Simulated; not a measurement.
# C3H8BNO: results and run times by method

C3H8BNO (SMILES [BH2-]1[NH2+]C12COC2) has 14 atoms, and is taken here as neutral and with spin multiplicity 1. A run at the CCSD(T)/def2-SVP level (124 basis functions) took 10 s, on 2 threads of an Intel Xeon 6975P-C (Granite Rapids). Every run below took under a minute.

Neighbour distances include: C–O 1.44 Å, C–N 1.50 Å, C–C 1.52 Å, B–N 1.63 Å. Single points, computed with an electronic-structure code. Hardware for each run: 2 threads of an Intel Xeon 6975P-C (Granite Rapids).
- MP2 (def2-TZVPP, 298 functions; 6 frozen orbitals): 7.5 s; energy −273.35317 hartree, correlation energy −1.06043 hartree
- CCSD(T) (def2-SVP, 124 functions; 6 frozen orbitals): 10 s; energy −272.92565 hartree, correlation energy −0.94313 hartree

No cost ratio is given, since the runs differ in settings.

Another geometry was used too. Neighbour distances include: C–O 1.43 Å, C–N 1.47 Å, C–C 1.52 Å, B–N 1.59 Å. Single point, computed with an electronic-structure code. Settings: def2-SVP (124 functions); no search from other starts. r²SCAN-D4 took 1.2 s on 2 threads of an Intel Xeon 6975P-C (Granite Rapids). Result: energy −273.53165 hartree, HOMO–LUMO gap 6.43 eV.

The CCSD(T)/def2-SVP run was launched with `dft run input.yaml --threads 2 --pin off --max-ram 5220MiB --events-out events.jsonl --progress --plain --runs-dir runs`.

Each time is the wall time of a single run on a shared host, where other jobs can slow it. The program was a development build of December 2026, and later builds may differ in speed. Unless noted, its times include a search for a lower state from other starts. Results belong to these settings; their convergence is not shown here.
